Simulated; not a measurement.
C6H8O: results and run times by method

C6H8O (SMILES OC1=CC=CCC1) has 15 atoms, and is taken here as neutral and with spin multiplicity 1. A run at the CCSD(T)/def2-SVP level (138 basis functions) took 50 s, on 2 threads of an Arm Neoverse V2. Every run below took under a minute.

Neighbour distances: C–O 1.36 Å, C–C 1.35 to 1.53 Å, O–H 0.97 Å, C–H 1.09 to 1.11 Å. Single points, computed with an electronic-structure code. Each one ran with 2 threads of an Arm Neoverse V2.

Method   Basis                       Energy (hartree)  Correlation energy (hartree)  Wall time  Notes
MP2      def2-TZVPP (329 functions)  −308.02016        −1.21158                      18 s       7 frozen orbitals
CCSD(T)  def2-SVP (138 functions)    −307.54765        −1.08360                      50 s       7 frozen orbitals

No cost ratio is given, since the runs differ in settings.

Another geometry was used too. Neighbour distances: C–O 1.36 Å, C–C 1.33 to 1.53 Å, O–H 0.96 Å, C–H 1.08 to 1.10 Å. Single point, run with an electronic-structure code. Settings: def2-SVP (138 functions); no search from other starts. r²SCAN-D4 took 3.6 s on 2 threads of an Arm Neoverse V2. Result: energy −308.23895 hartree, HOMO–LUMO gap 3.67 eV.

The CCSD(T)/def2-SVP run was launched with:
    dft run input.yaml --threads 2 --pin off --max-ram 5220MiB --events-out events.jsonl --progress --plain --runs-dir runs

Times are wall-clock times, each measured once on a shared host, where other jobs can slow it. The program was a development build of December 2026, and later builds may differ in speed. Unless noted, its times include a search for a lower state from other starts. Results belong to these settings; their convergence is not shown here.
